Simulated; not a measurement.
InGaH3Cl at 11 levels of theory: results, times and hardware

InGaH3Cl has 6 atoms, and is taken here as neutral and with spin multiplicity 1. A run at the CCSD(T)/def2-TZVPP level (182 basis functions) needed 88 s, on 2 threads of an Arm Neoverse V2.

Neighbour distances: In–Ga 2.83 Å, In–Cl 2.54 Å, Ga–Cl 2.58 Å, In–H 1.69 to 1.81 Å. Single points, computed with an electronic-structure code. Settings: core potential. Hardware for each run: 2 threads of an Arm Neoverse V2.

Method     Basis                       Energy (hartree)  Correlation energy (hartree)  HOMO–LUMO gap (eV)  Dipole (D)  Wall time  Notes
LDA        def2-TZVPP (182 functions)  −2572.18851       –                             4.33                –           1.4 s
BLYP-D4    def2-TZVPP (182 functions)  −2577.07373       –                             4.40                –           3.2 s
B97M-V     def2-TZVPP (182 functions)  −2576.56358       –                             4.62                –           11 s
r²SCAN-D4  def2-TZVPP (182 functions)  −2577.07124       –                             4.76                1.87        7.0 s      also forces
HSE06-D4   def2-TZVPP (182 functions)  −2576.62876       –                             5.23                –           4.5 s
PBE0-D4    def2-TZVPP (182 functions)  −2576.63901       –                             5.98                –           4.1 s
ωB97X-V    def2-TZVPP (182 functions)  −2576.77077       –                             9.89                –           11 s
B2PLYP     def2-TZVPP (182 functions)  −2576.32540       –                             –                   –           7.0 s      18 frozen orbitals
MP2        def2-QZVPP (331 functions)  −2574.97191       −1.17246                      –                   –           18 s       18 frozen orbitals
RPA@PBE    def2-TZVPP (182 functions)  −2574.79583       −1.11560                      –                   –           6.0 s      18 frozen orbitals
CCSD(T)    def2-TZVPP (182 functions)  −2574.50917       −0.76390                      –                   –           88 s       18 frozen orbitals

At the same numerical settings on the same kind of machine, B2PLYP/def2-TZVPP took about 5.0 times as long as LDA/def2-TZVPP, RPA@PBE/def2-TZVPP about 4.3 times and CCSD(T)/def2-TZVPP about 63 times. No ratio to LDA/def2-TZVPP is drawn for r²SCAN-D4/def2-TZVPP or MP2/def2-QZVPP, since the runs differ in settings.

The CCSD(T)/def2-TZVPP run was launched with:
    dft run in.yaml --threads 2 --pin off --events-out ev --progress --plain --max-ram 4352MiB

Times are wall-clock times, each measured once on a host shared with other jobs, which makes it rough. The times of the program are those of a development build of December 2026. Unless noted, its times include a search for a lower state from other starts. The results hold for the settings shown, and need not be converged.
